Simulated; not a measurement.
# How long does PBE0 take for C6H18F3In3?

C6H18F3In3 has 30 atoms, and is taken here as neutral and with spin multiplicity 3, which need not be its ground state. A run at the PBE0-D4/def2-SVP level (294 basis functions) took 39 s, on 4 threads of an Arm Neoverse V1. Every run below took under a minute.

Neighbour distances: In–F 2.12 to 2.43 Å, In–C 2.15 to 2.16 Å, C–H 1.11 Å. Single points, run with an electronic-structure code. Settings: def2-SVP (294 functions); unrestricted; no search from other starts; core potential. Each one ran with 4 threads of an Arm Neoverse V1.
- PBE-D4 (started from an earlier run): 29 s; energy −1108.37447 hartree
- r²SCAN-D4 (started from an earlier run): 51 s; energy −1108.92537 hartree
- PBE0-D4: 39 s; energy −1108.41165 hartree

No ratio to PBE-D4 is drawn for r²SCAN-D4 or PBE0-D4, because of different settings or a start from an earlier run.

The PBE0-D4 run was launched with `dft run in.yaml --threads 4 --pin off --events-out ev --progress --plain --max-ram 6963MiB`.

Times are wall-clock times, each measured once on a host shared with other jobs, which makes it rough. The times of the program are those of a development build of December 2026. Results belong to these settings; their convergence is not shown here.
